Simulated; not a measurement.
# Li7 at 6 levels of theory: results, times and hardware

Li7 has 7 atoms, and is taken here with a charge of −1 and with spin multiplicity 1. A run at the CCSD(T)/def2-TZVPPD level (154 basis functions) took 19 s, on 4 threads of an Arm Neoverse V2, building on an earlier run.

Neighbour distances: Li–Li 2.82 to 3.07 Å. Single points, run with an electronic-structure code. Settings: no search from other starts; started from an earlier run. Hardware for each run: 4 threads of an Arm Neoverse V2.

| Method | Basis | Energy (hartree) | Correlation energy (hartree) | HOMO–LUMO gap (eV) | Wall time | Notes |
| --- | --- | --- | --- | --- | --- | --- |
| LDA | def2-TZVPD (119 functions) | −51.69775 | – | 0.49 | 0.60 s |  |
| PBE | def2-TZVPD (119 functions) | −52.49563 | – | 0.53 | 1.1 s | also forces |
| r²SCAN | def2-TZVPD (119 functions) | −52.60671 | – | 0.61 | 2.4 s |  |
| LC-ωPBE | def2-TZVPD (119 functions) | −52.53312 | – | 3.62 | 1.4 s |  |
| PBE0 | def2-TZVPD (119 functions) | −52.52035 | – | 1.31 | 1.2 s |  |
| CCSD(T) | def2-TZVPPD (154 functions) | −52.53685 | −0.42215 | – | 19 s | no frozen orbitals |

No ratio to PBE/def2-TZVPD is drawn for the higher levels, since the runs differ in settings. The highest filled level lies above zero in at least one run, where the extra charge is then held only by the finite basis.

The CCSD(T)/def2-TZVPPD run was launched with `dft run in.yaml --threads 4 --pin off --events-out ev --progress --plain --max-ram 3916MiB`.

Each time is the wall time of a single run on a host shared with other jobs, which makes it rough. The program was a development build of December 2026, and later builds may differ in speed. Results belong to these settings; their convergence is not shown here.
